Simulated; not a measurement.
# What PBE and CCSD(T) cost for C2H4Na

C2H4Na has 7 atoms, and is taken here with a charge of −1 and with spin multiplicity 1. A run at the CCSD(T)/def2-TZVPPD level (177 basis functions) took 36 s, on 2 threads of an Arm Neoverse V2. Every run below took under a minute.

Neighbour distances: C–C 1.32 Å, C–H 1.09 Å. No bond of normal length joins C2H4 and Na, which come within 3.97 Å. Single points, run with an electronic-structure code. Settings: def2-TZVPPD (177 functions). Each run used 2 threads of an Arm Neoverse V2.

| Method | Energy (hartree) | Correlation energy (hartree) | HOMO–LUMO gap (eV) | Wall time | Notes |
| --- | --- | --- | --- | --- | --- |
| PBE-D4 | −240.68717 | – | – | 2.7 s |  |
| r²SCAN-D4 | −240.82371 | – | – | 4.1 s |  |
| B3LYP-D4 | −240.94359 | – | – | 2.3 s |  |
| PBE0-D4 | −240.71163 | – | 1.56 | 1.9 s |  |
| ωB97M-V | −240.84137 | – | – | 9.0 s |  |
| CCSD(T) | −240.48385 | −0.57378 | – | 36 s | 3 frozen orbitals |

At the same numerical settings on the same kind of machine, r²SCAN-D4 took about 1.5 times as long as PBE-D4, ωB97M-V about 3.3 times and CCSD(T) about 13 times. The highest filled level lies above zero in at least one run, where the extra charge is then held only by the finite basis.

The CCSD(T) run was launched with `dft run in.yaml --threads 2 --pin off --events-out ev --progress --plain --max-ram 4352MiB`.

Each time is the wall time of a single run on a host shared with other jobs, which makes it rough. The program was a development build of December 2026, and later builds may differ in speed. Unless noted, its times include a search for a lower state from other starts. Results belong to these settings; their convergence is not shown here.
